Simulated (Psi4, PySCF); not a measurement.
SiHOClF at 2 levels of theory: results, times and hardware

SiHOClF has 5 atoms, and is taken here with a charge of +1 and with spin multiplicity 1. A run at the MP2/cc-pVTZ level (142 basis functions) took 5.4 s in Psi4, on 1 thread of an Intel Xeon Platinum 8259CL (Cascade Lake).

Neighbour distances: Si–Cl 2.05 Å, Si–F 1.61 Å, Si–O 1.64 Å, O–H 0.96 Å. Single point, computed with Psi4 1.11. Settings: cc-pVTZ (142 functions); density fitting; density fitting for correlation. MP2 (12 frozen orbitals) took 5.4 s on 1 thread of an Intel Xeon Platinum 8259CL (Cascade Lake). Result: energy −923.99074 hartree, correlation energy −0.78054 hartree.

Another geometry was used too. Neighbour distances: Si–Cl 2.04 Å, Si–F 1.60 Å, Si–O 1.63 Å, O–H 0.96 Å. Single point, run with PySCF 2.14.0. Settings: cc-pVTZ (142 functions); BLYP. Result: energy −925.23367 hartree, HOMO–LUMO gap 2.28 eV.

The MP2 run was launched with:
    python job.py

Times are wall-clock times, each measured once on a host shared with other jobs, which makes it rough. The results hold for the settings shown, and need not be converged.
